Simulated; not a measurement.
# The cost of calculations on TiRh3

The system is a crystal of composition TiRh3. A relaxation of cell and atoms at the r²SCAN level (4 atoms, 6×6×6 k mesh) took 31 s, on 1 thread of an Arm Neoverse V2. Every run below took under a minute.

Starting cell: 4 atoms, space group Fm-3m, edges of 4.392 Å, angles of 60°, 14.98 Å³ per atom. Relaxations of cell and atoms, run with an electronic-structure code. Settings: no spin polarisation. Hardware for each run: 1 thread of an Arm Neoverse V2.
- PBE (plane waves to 420 eV with PAW; 14×14×14 mesh; also fields on a grid): 55 s; relaxed volume 14.70 Å³/atom, no gap
- r²SCAN (plane waves to 500 eV with PAW; 6×6×6 mesh): 31 s; relaxed volume 14.36 Å³/atom, no gap

No cost ratio is given, since the runs differ in settings.

The r²SCAN run was launched with `dft run input.yaml --threads 1 --pin off --max-ram 3072MiB --backend cpu --events-out ev --progress --plain --runs-dir out`.

Each time is the wall time of a single run on a shared host, where other jobs can slow it. The times of the program are those of a development build of December 2026. Results belong to these settings; their convergence is not shown here.
